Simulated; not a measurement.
# Timings for ZrSiH4Cl3F: LDA and B3LYP

ZrSiH4Cl3F has 10 atoms, and is taken here as neutral and with spin multiplicity 1. A geometry optimisation at the B3LYP-D4/def2-SVP level (137 basis functions) finished in 47 s, on 4 threads of an Arm Neoverse V2.

Neighbour distances at the start: Zr–Cl 2.33 to 2.34 Å, Zr–F 1.94 Å, Zr–H 2.56 Å, Si–H 1.48 to 1.49 Å. Geometry optimisation, computed with an electronic-structure code. Settings: def2-SVP (137 functions); core potential. B3LYP-D4 took 47 s on 4 threads of an Arm Neoverse V2. Result: energy −1819.20300 hartree, dipole 1.73 D.

Neighbour distances at the start: Zr–Cl 2.31 to 2.46 Å, Zr–F 1.87 Å, Zr–H 2.53 Å, Si–H 1.49 to 1.50 Å. Geometry optimisation, computed with an electronic-structure code. Settings: def2-SVP (137 functions); core potential. LDA took 22 s on 4 threads of an Arm Neoverse V1. Result: energy −1812.69322 hartree, dipole 2.25 D.

The B3LYP-D4 run was launched with `dft run input.yaml --threads 4 --pin off --max-ram 5120MiB --backend cpu --events-out ev --progress --plain --runs-dir out`.

Times are wall-clock times, each measured once on a shared host, where other jobs can slow it. The program was a development build of December 2026, and later builds may differ in speed. Unless noted, its times include a search for a lower state from other starts. The results hold for the settings shown, and need not be converged.
